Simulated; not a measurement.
# What HF and r²SCAN cost for Si2NH8S

Si2NH8S (SMILES [NH3+][SiH]([SiH3])S) has 12 atoms, and is taken here with a charge of +1 and with spin multiplicity 1. A run at the r²SCAN-D4/def2-SVP level (108 basis functions) needed 1.9 s, on 2 threads of an Arm Neoverse V2. Every run below took under ten seconds.

Neighbour distances include: Si–S 2.15 Å, Si–Si 2.36 Å, Si–N 1.98 Å, S–H 1.32 Å. Single points, run with an electronic-structure code. Each one ran with 2 threads of an Arm Neoverse V2.

| Method | Basis | Energy (hartree) | Wall time | Notes |
| --- | --- | --- | --- | --- |
| r²SCAN-D4 | def2-SVP (108 functions) | −1036.07068 | 1.9 s | no search from other starts |
| HF | STO-3G (40 functions) | −1022.69016 | 0.14 s |  |

No cost ratio is given, since the runs differ in settings.

The r²SCAN-D4/def2-SVP run was launched with `dft run input.yaml --threads 2 --pin off --max-ram 4350MiB --events-out events.jsonl --progress --plain --runs-dir runs`.

Each time is the wall time of a single run on a host shared with other jobs, which makes it rough. The program was a development build of December 2026, and later builds may differ in speed. Unless noted, its times include a search for a lower state from other starts. The results hold for the settings shown, and need not be converged.
